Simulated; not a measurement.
Timings for ZnSeO4: PBE, r²SCAN and more

The system is a periodic cell of composition ZnSeO4. A run at the r²SCAN level (24 atoms, 3×3×4 k mesh) needed 1.9 min, on 1 thread of an Arm Neoverse V1.

Cell: 24 atoms, space group Pnma, edges of 9.063, 6.715 and 4.916 Å, angles of 90°, 12.47 Å³ per atom. Single points with forces, stress, populations and field gradients, run with an electronic-structure code. Settings: a 3×3×4 k mesh; no spin polarisation. Each one ran with 1 thread of an Arm Neoverse V1.

Method  Basis        Gap (eV)  Pressure (GPa)  Largest force (eV/Å)  Wall time
LDA     PAW, 420 eV  2.29      −4.3            0.221                 56 s
PBE     PAW, 420 eV  2.43      5.7             0.399                 53 s
r²SCAN  PAW, 500 eV  3.00      −1.2            0.264                 1.9 min

No ratio to PBE is drawn for r²SCAN, since the runs differ in settings.

The r²SCAN run was launched with:
    dft run input.yaml --threads 1 --pin off --max-ram 2560MiB --backend cpu --events-out ev --progress --plain --runs-dir out

Each time is the wall time of a single run on a host shared with other jobs, which makes it rough. The program was a development build of December 2026, and later builds may differ in speed. Gaps are read on the k mesh, which can miss the band edges. The results hold for the settings shown, and need not be converged.
